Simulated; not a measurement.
# How long does r²SCAN take for C4H6Na?

C4H6Na has 11 atoms, and is taken here with a charge of +1 and with spin multiplicity 1. A run at the r²SCAN-D4/def2-SVP level (101 basis functions) finished in 5.4 s, on 2 threads of an Intel Xeon at 2.5 GHz (Skylake/Cascade Lake). Every run below took under ten seconds.

Neighbour distances: Na–C 2.55 to 2.56 Å, C–C 1.32 to 1.52 Å, C–H 1.08 to 1.09 Å. Single points, computed with an electronic-structure code. Each run used 2 threads of an Intel Xeon at 2.5 GHz (Skylake/Cascade Lake).

| Method | Basis | Energy (hartree) | Wall time | Notes |
| --- | --- | --- | --- | --- |
| r²SCAN-D4 | def2-SVP (101 functions) | −317.77160 | 5.4 s | no search from other starts |
| HF | STO-3G (35 functions) | −312.81943 | 1.1 s |  |

No cost ratio is given, since the runs differ in settings.

The r²SCAN-D4/def2-SVP run was launched with `dft run input.yaml --threads 2 --pin off --max-ram 4350MiB --events-out events.jsonl --progress --plain --runs-dir runs`.

Each time is the wall time of a single run on a host shared with other jobs, which makes it rough. The program was a development build of December 2026, and later builds may differ in speed. Unless noted, its times include a search for a lower state from other starts. The results hold for the settings shown, and need not be converged.
